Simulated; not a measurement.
# Timings for AlH3OF2: B3LYP and PBE0

AlH3OF2 has 7 atoms, and is taken here as neutral and with spin multiplicity 1. A geometry optimisation at the PBE0-D4/def2-SVP level (75 basis functions) needed 31 s, on 2 threads of an Arm Neoverse V1. Every run below took under a minute.

Neighbour distances at the start include: Al–F 1.66 Å, Al–O 1.75 Å, Al–H 1.57 Å, F–H 0.93 Å. No bond of normal length joins AlH2OF and HF, which come within 2.20 Å. Geometry optimisation, computed with an electronic-structure code. Settings: def2-SVP (75 functions). PBE0-D4 took 31 s on 2 threads of an Arm Neoverse V1. Result: energy −518.63961 hartree, dipole 5.32 D.

Neighbour distances at the start include: Al–F 1.66 Å, Al–O 1.76 Å, Al–H 1.57 Å, F–H 0.93 Å. No bond of normal length joins AlH2OF and HF, which come within 2.20 Å. Geometry optimisation, computed with an electronic-structure code. Settings: def2-SVP (75 functions). B3LYP took 51 s on 1 thread of an Arm Neoverse V1. Result: energy −519.04723 hartree, dipole 5.34 D.

The PBE0-D4 run was launched with `dft run input.yaml --threads 2 --pin off --max-ram 3072MiB --backend cpu --events-out ev --progress --plain --runs-dir out`.

Times are wall-clock times, each measured once on a shared host, where other jobs can slow it. The program was a development build of December 2026, and later builds may differ in speed. Unless noted, its times include a search for a lower state from other starts. The results hold for the settings shown, and need not be converged.
